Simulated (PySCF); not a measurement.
# Timings for C6H9N: LC-ωPBE and PBE0

C6H9N (SMILES C=CC1CCC=N1) has 16 atoms, and is taken here as neutral and with spin multiplicity 1. An NMR calculation at the PBE0/pcSseg-1 level (164 basis functions) took 39 s in PySCF, on 1 thread of an Intel Xeon at 2.7 GHz. Every run below took under five minutes.

Neighbour distances: C–N 1.26 to 1.45 Å, C–C 1.32 to 1.56 Å, C–H 1.08 to 1.09 Å. NMR calculations, run with PySCF 2.14.0 (with in-house routines). Settings: density fitting. Each run used 1 thread of an Intel Xeon at 2.7 GHz.
- LC-ωPBE (6-311+G(2d,p), 243 functions): 2.1 min; mean C shielding 94.3 ppm, mean H shielding 27.80 ppm, HOMO–LUMO gap 11.70 eV
- PBE0 (pcSseg-1, 164 functions; also field gradients and fields on a grid): 39 s; mean C shielding 87.7 ppm, mean H shielding 27.54 ppm, HOMO–LUMO gap 7.17 eV

No ratio is drawn from the two times, since the runs differ in settings.

Each time is the wall time of a single run on a shared host, where other jobs can slow it. The results hold for the settings shown, and need not be converged.
